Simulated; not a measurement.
# How long does PBE0 take for C2H8OSiZn?

C2H8OSiZn (SMILES C[SiH](C)[O][ZnH]) has 13 atoms, and is taken here as neutral and with spin multiplicity 3, which need not be its ground state. A run at the PBE0/def2-SVPD level (185 basis functions) took 79 s, on 2 threads of an Arm Neoverse V1.

Neighbour distances include: Zn–O 1.77 Å, Si–O 1.65 Å, Si–C 1.88 to 1.89 Å, Zn–H 1.51 Å. Single point, run with an electronic-structure code. Settings: def2-SVPD (185 functions); unrestricted. PBE0 took 79 s on 2 threads of an Arm Neoverse V1. Result: energy −2223.99635 hartree.

Another geometry was used too. Neighbour distances include: Zn–O 1.72 Å, Si–O 1.61 Å, Si–C 1.91 Å, Zn–H 1.45 Å. Single point, run with an electronic-structure code. Settings: def2-SVP (131 functions); unrestricted; no search from other starts. r²SCAN-D4 took 19 s on 2 threads of an Arm Neoverse V1. Result: energy −2224.38276 hartree.

The PBE0/def2-SVPD run was launched with `dft run input.yaml --threads 2 --pin off --max-ram 4350MiB --events-out events.jsonl --progress --plain --runs-dir runs`.

Times are wall-clock times, each measured once on a host shared with other jobs, which makes it rough. The times of the program are those of a development build of December 2026. Unless noted, its times include a search for a lower state from other starts. Results belong to these settings; their convergence is not shown here.
